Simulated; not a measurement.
How long does CCSD(T) take for B2SiNH5?

B2SiNH5 has 9 atoms, and is taken here as neutral and with spin multiplicity 1. A run at the CCSD(T)/def2-TZVPP level (205 basis functions) took 68 s, on 2 threads of an Arm Neoverse V2. Every run below took under five minutes.

Neighbour distances include: B–Si 1.89 Å, B–N 1.26 to 1.34 Å, Si–H 1.50 Å, B–H 1.17 Å. No bond of normal length joins B2SiNH3 and H2, which come within 2.99 Å. Single points, run with an electronic-structure code. Settings: def2-TZVPP (205 functions). Each one ran with 2 threads of an Arm Neoverse V2.

Method     Energy (hartree)  Correlation energy (hartree)  HOMO–LUMO gap (eV)  Wall time  Notes
PBE-D4     −396.62245        –                             –                   2.7 s
r²SCAN-D4  −396.82716        –                             –                   4.1 s
B3LYP-D4   −396.97188        –                             –                   2.8 s
PBE0-D4    −396.65660        –                             3.03                3.1 s
ωB97M-V    −396.84053        –                             –                   9.5 s
CCSD(T)    −396.22091        −0.59224                      –                   68 s       8 frozen orbitals

At the same numerical settings on the same kind of machine, r²SCAN-D4 took about 1.5 times as long as PBE-D4, ωB97M-V about 3.5 times and CCSD(T) about 25 times.

The CCSD(T) run was launched with:
    dft run in.yaml --threads 2 --pin off --events-out ev --progress --plain --max-ram 4352MiB

Each time is the wall time of a single run on a shared host, where other jobs can slow it. The times of the program are those of a development build of December 2026. Unless noted, its times include a search for a lower state from other starts. The results hold for the settings shown, and need not be converged.
